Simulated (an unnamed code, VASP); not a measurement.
# How long does r²SCAN take for NiSi16?

The system is a supercell of composition NiSi16. A relaxation of the atoms at the r²SCAN level (17 atoms, 2×2×2 k mesh) finished in 3.5 min in the unnamed code, on 8 threads of an Intel Xeon at 2.5 GHz (Skylake/Cascade Lake).

Starting cell: 17 atoms, edges of 7.699 Å, angles of 60°, 18.98 Å³ per atom. Relaxation of the atoms, run with the unnamed code. Further output: populations and fields on a grid. Settings: plane waves to 500 eV with PAW; a 2×2×2 k mesh; spin-polarised. r²SCAN took 3.5 min on 8 threads of an Intel Xeon at 2.5 GHz (Skylake/Cascade Lake). Result: gap 0.70 eV.

Another structure of this composition, at the start: 17 atoms, edges of 7.679 Å, angles of 60°, 18.84 Å³ per atom. Relaxation of the atoms, computed with VASP 6.6.1. Further output: populations. Settings: plane waves to 520 eV with PAW (Ni, Si); a 2×2×2 k mesh; spin-polarised; LDA. Result: gap 0.60 eV.

The r²SCAN run was launched with `dft run input.yaml --threads 8 --pin off --max-ram 20480MiB --backend cpu --events-out ev --progress --plain --runs-dir out`.

Times are wall-clock times, each measured once on a shared host, where other jobs can slow it. The unnamed code was a development build of December 2026, and later builds may differ in speed. With spin, its times can include a search for a lower state. Gaps lie between the cell's highest filled and lowest empty level on the k mesh. Some runs may not have reached the lowest state. Results belong to these settings; their convergence is not shown here.
